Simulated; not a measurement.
# C4H4N2S at 2 levels of theory: results, times and hardware

C4H4N2S (SMILES C=Nc1cnsc1) has 11 atoms, and is taken here as neutral and with spin multiplicity 1. A run at the r²SCAN-D4/def2-SVP level (122 basis functions) took 1.9 s, on 2 threads of an Intel Xeon at 2.7 GHz. Every run below took under ten seconds.

Neighbour distances include: N–S 1.63 Å, C–S 1.72 Å, C–N 1.25 to 1.38 Å, C–C 1.37 to 1.42 Å. Single points, run with an electronic-structure code. Hardware for each run: 2 threads of an Intel Xeon at 2.7 GHz.
- r²SCAN-D4 (def2-SVP, 122 functions; no search from other starts): 1.9 s; energy −661.97620 hartree
- HF (STO-3G, 43 functions): 0.33 s; energy −652.51399 hartree

No cost ratio is given, since the runs differ in settings.

The r²SCAN-D4/def2-SVP run was launched with `dft run input.yaml --threads 2 --pin off --max-ram 4350MiB --events-out events.jsonl --progress --plain --runs-dir runs`.

Each time is the wall time of a single run on a host shared with other jobs, which makes it rough. The times of the program are those of a development build of December 2026. Unless noted, its times include a search for a lower state from other starts. Results belong to these settings; their convergence is not shown here.
